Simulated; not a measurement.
How long does PBE0 take for C3H6Zn?

C3H6Zn has 10 atoms, and is taken here with a charge of +1 and with spin multiplicity 2. A run at the PBE0-D4/def2-TZVP level (177 basis functions) needed 10 s, on 4 threads of an Arm Neoverse V1, building on an earlier run.

Neighbour distances: Zn–C 1.94 Å, C–C 1.35 Å, C–H 1.11 Å. Single points, computed with an electronic-structure code. Settings: def2-TZVP (177 functions); unrestricted; no search from other starts; started from an earlier run. Hardware for each run: 4 threads of an Arm Neoverse V1.

Method     Energy (hartree)  Wall time
PBE-D4     −1896.56608       6.0 s
r²SCAN-D4  −1896.90273       15 s
PBE0-D4    −1896.59101       10 s

No ratio to PBE-D4 is drawn for r²SCAN-D4 or PBE0-D4, because of a start from an earlier run.

The PBE0-D4 run was launched with:
    dft run in.yaml --threads 4 --pin off --events-out ev --progress --plain --max-ram 3916MiB

Times are wall-clock times, each measured once on a host shared with other jobs, which makes it rough. The program was a development build of December 2026, and later builds may differ in speed. The results hold for the settings shown, and need not be converged.
